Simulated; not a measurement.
# What BLYP and B3LYP cost for AlNH4OCl2

AlNH4OCl2 has 9 atoms, and is taken here as neutral and with spin multiplicity 1. A geometry optimisation at the B3LYP/6-31G* level (95 basis functions) took 37 s, on 2 threads of an Arm Neoverse V2. Every run below took under a minute.

Neighbour distances at the start: Al–Cl 2.09 to 2.10 Å, Al–O 1.75 Å, O–H 0.97 Å, N–H 1.02 to 1.04 Å. No bond of normal length joins AlHOCl2 and NH3, which come within 2.22 Å. Geometry optimisation, computed with an electronic-structure code. Settings: 6-31G* (95 functions). B3LYP took 37 s on 2 threads of an Arm Neoverse V2. Result: energy −1295.45373 hartree, dipole 5.45 D.

Neighbour distances at the start: Al–Cl 2.10 to 2.11 Å, Al–O 1.76 Å, O–H 0.97 Å, N–H 1.03 to 1.05 Å. No bond of normal length joins AlHOCl2 and NH3, which come within 2.22 Å. Geometry optimisation, computed with an electronic-structure code. Settings: def2-SVP (102 functions). BLYP-D4 took 20 s on 2 threads of an Intel Xeon Platinum 8488C (Sapphire Rapids). Result: energy −1294.95913 hartree, dipole 4.98 D.

The B3LYP/6-31G* run was launched with `dft run input.yaml --threads 2 --pin off --max-ram 3072MiB --backend cpu --events-out ev --progress --plain --runs-dir out`.

Each time is the wall time of a single run on a host shared with other jobs, which makes it rough. The program was a development build of December 2026, and later builds may differ in speed. Unless noted, its times include a search for a lower state from other starts. The results hold for the settings shown, and need not be converged.
